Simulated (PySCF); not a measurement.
# What PBE and CCSD(T) cost for Si2NH5F4

Si2NH5F4 has 12 atoms, and is taken here as neutral and with spin multiplicity 1. A run at the CCSD(T)/def2-SVP level (131 basis functions) needed 2.2 min in PySCF, on 2 threads of an Intel Xeon Platinum 8488C (Sapphire Rapids). Every run below took under five minutes.

Neighbour distances: Si–F 1.60 Å, Si–N 1.79 to 2.13 Å, Si–H 1.48 Å, N–H 1.02 Å. Single points, run with PySCF 2.14.0. Settings: density fitting. Each one ran with 2 threads of an Intel Xeon Platinum 8488C (Sapphire Rapids).

| Method | Basis | Energy (hartree) | Correlation energy (hartree) | HOMO–LUMO gap (eV) | Dipole (D) | Wall time | Notes |
| --- | --- | --- | --- | --- | --- | --- | --- |
| PBE-D4 | def2-TZVPP (309 functions) | −1035.89679 | – | 6.67 | 5.29 | 27 s |  |
| SVWN5 | def2-TZVPP (309 functions) | −1031.35012 | – | 6.58 | 5.38 | 18 s |  |
| r²SCAN-D4 | def2-TZVPP (309 functions) | −1036.40942 | – | 7.53 | 5.39 | 45 s |  |
| B3LYP-D4 | def2-TZVPP (309 functions) | −1036.70620 | – | 8.59 | 5.44 | 21 s |  |
| PBE0-D4 | def2-TZVPP (309 functions) | −1035.96133 | – | 9.07 | 5.46 | 22 s |  |
| ωB97M-V | def2-TZVPP (309 functions) | −1036.49264 | – | 12.97 | 5.42 | 1.9 min |  |
| PBE-QIDH | def2-TZVPP (309 functions) | −1035.74490 | – | – | – | 22 s | 15 frozen orbitals |
| MP2 | def2-TZVPP (309 functions) | −1034.99105 | −1.46809 | – | – | 6.6 s | 15 frozen orbitals |
| CCSD(T) | def2-SVP (131 functions) | −1033.88816 | −1.17542 | – | – | 2.2 min | 15 frozen orbitals |

On like hardware and at like settings, ωB97M-V/def2-TZVPP took about 4.3 times as long as PBE-D4/def2-TZVPP, PBE-QIDH/def2-TZVPP about 0.83 times and MP2/def2-TZVPP about 0.25 times. A ratio under one can come from fewer iterations or a quieter host. No ratio to PBE-D4/def2-TZVPP is drawn for CCSD(T)/def2-SVP, since the runs differ in settings.

The CCSD(T)/def2-SVP run was launched with `python input.py`.

Each time is the wall time of a single run on a shared host, where other jobs can slow it. Results belong to these settings; their convergence is not shown here.
